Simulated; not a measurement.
# Timings for Na8Li2: PBE, RPA@PBE and more

Na8Li2 has 10 atoms, and is taken here with a charge of −1 and with spin multiplicity 2. A run at the RPA@PBE/def2-TZVPD level (314 basis functions) finished in 39 s, on 4 threads of an AMD EPYC 7B13 (Zen 3), building on an earlier run. Every run below took under five minutes.

Neighbour distances: Na–Na 3.47 to 4.07 Å, Na–Li 2.91 to 3.46 Å, Li–Li 2.89 Å. Single points, run with an electronic-structure code. Settings: unrestricted; no search from other starts. Hardware for each run: 4 threads of an AMD EPYC 7B13 (Zen 3).

| Method | Basis | Energy (hartree) | Correlation energy (hartree) | Wall time | Notes |
| --- | --- | --- | --- | --- | --- |
| LDA | def2-TZVPD (314 functions) | −1306.46361 | – | 8.5 s | started from an earlier run |
| PBE | def2-TZVPD (314 functions) | −1312.52475 | – | 19 s | started from an earlier run; also forces |
| r²SCAN | def2-TZVPD (314 functions) | −1313.21106 | – | 2.8 min | started from an earlier run |
| HF | STO-3G (82 functions) | −1292.77507 | – | 1.4 s |  |
| PBE0 | def2-TZVPD (314 functions) | −1312.63692 | – | 30 s | started from an earlier run |
| B2PLYP | def2-TZVPD (314 functions) | −1312.88673 | – | 78 s | 8 frozen orbitals; started from an earlier run |
| MP2 | def2-TZVPD (314 functions) | −1311.28295 | −1.51028 | 69 s | 8 frozen orbitals; started from an earlier run |
| RPA@PBE | def2-TZVPD (314 functions) | −1312.14515 | −2.43038 | 39 s | 8 frozen orbitals; started from an earlier run |

No ratio to PBE/def2-TZVPD is drawn for the higher levels, since the runs differ in settings. The highest filled level lies above zero in at least one run, where the extra charge is then held only by the finite basis. ⟨S²⟩ of the unrestricted determinant reaches 2.34, against 0.75 for a pure spin state.

The RPA@PBE/def2-TZVPD run was launched with `dft run in.yaml --threads 4 --pin off --events-out ev --progress --plain --max-ram 4787MiB`.

Times are wall-clock times, each measured once on a host shared with other jobs, which makes it rough. The times of the program are those of a development build of December 2026. The results hold for the settings shown, and need not be converged.
